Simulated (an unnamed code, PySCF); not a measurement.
The cost of calculations on CH9GeNSi

CH9GeNSi (SMILES C[N]([SiH3])[GeH3]) has 13 atoms, and is taken here as neutral and with spin multiplicity 1. A run at the CCSD(T)/def2-TZVPP level (278 basis functions) needed 8.2 min in the unnamed code, on 4 threads of an AMD EPYC.

Neighbour distances include: Ge–N 1.84 Å, Si–N 1.72 Å, C–N 1.46 Å, Ge–H 1.53 to 1.54 Å. Single points, computed with the unnamed code. Each run used 4 threads of an AMD EPYC.

Method     Basis                       Energy (hartree)  Correlation energy (hartree)  HOMO–LUMO gap (eV)  Dipole (D)  Wall time  Notes
BLYP-D4    def2-TZVPP (278 functions)  −2464.83535       –                             4.86                –           10 s
revPBE-D4  def2-TZVPP (278 functions)  −2464.59165       –                             4.93                –           11 s
B97M-V     def2-TZVPP (278 functions)  −2464.35295       –                             5.40                –           23 s
r²SCAN-D4  def2-TZVPP (278 functions)  −2464.72642       –                             5.44                0.91        14 s       also forces
BHLYP-D4   def2-TZVPP (278 functions)  −2464.75521       –                             9.05                –           18 s
HSE06-D4   def2-TZVPP (278 functions)  −2464.31039       –                             6.20                –           24 s
PBE0-D4    def2-TZVPP (278 functions)  −2464.32333       –                             6.97                –           20 s
B2PLYP     def2-TZVPP (278 functions)  −2464.24265       –                             –                   –           29 s       16 frozen orbitals
MP2        def2-QZVPP (543 functions)  −2463.05730       −1.08296                      –                   –           84 s       16 frozen orbitals
RPA@PBE    def2-TZVPP (278 functions)  −2463.18899       −1.34031                      –                   –           23 s       16 frozen orbitals
CCSD(T)    def2-TZVPP (278 functions)  −2462.78141       −0.86360                      –                   –           8.2 min    16 frozen orbitals

With matching settings and hardware, RPA@PBE/def2-TZVPP took about as long as B97M-V/def2-TZVPP, and CCSD(T)/def2-TZVPP about 21 times as long. No ratio to B97M-V/def2-TZVPP is drawn for the other higher levels, because of different settings or possibly different loads on the hosts.

Another geometry was used too. Neighbour distances include: Ge–N 1.83 Å, Si–N 1.73 Å, C–N 1.45 Å, Ge–H 1.49 to 1.51 Å. TDDFT calculations with polarisability, computed with PySCF 2.14.0 (with in-house routines). Settings: density fitting. Each run used 1 thread of an Arm Neoverse V2.

Method  Basis                      Lowest singlet excitation (eV)  HOMO–LUMO gap (eV)  Notes
KT2     3-21G (71 functions)       4.89                            4.71                1 singlet and 2 triplets
PBE0    def2-SVPD (174 functions)  5.47                            6.81                6 singlets and 2 triplets

The CCSD(T)/def2-TZVPP run was launched with:
    dft run in.yaml --threads 4 --pin off --events-out ev --progress --plain --max-ram 10444MiB

Times are wall-clock times, each measured once on a host shared with other jobs, which makes it rough. The unnamed code was a development build of December 2026, and later builds may differ in speed. Unless noted, its times include a search for a lower state from other starts. The results hold for the settings shown, and need not be converged.
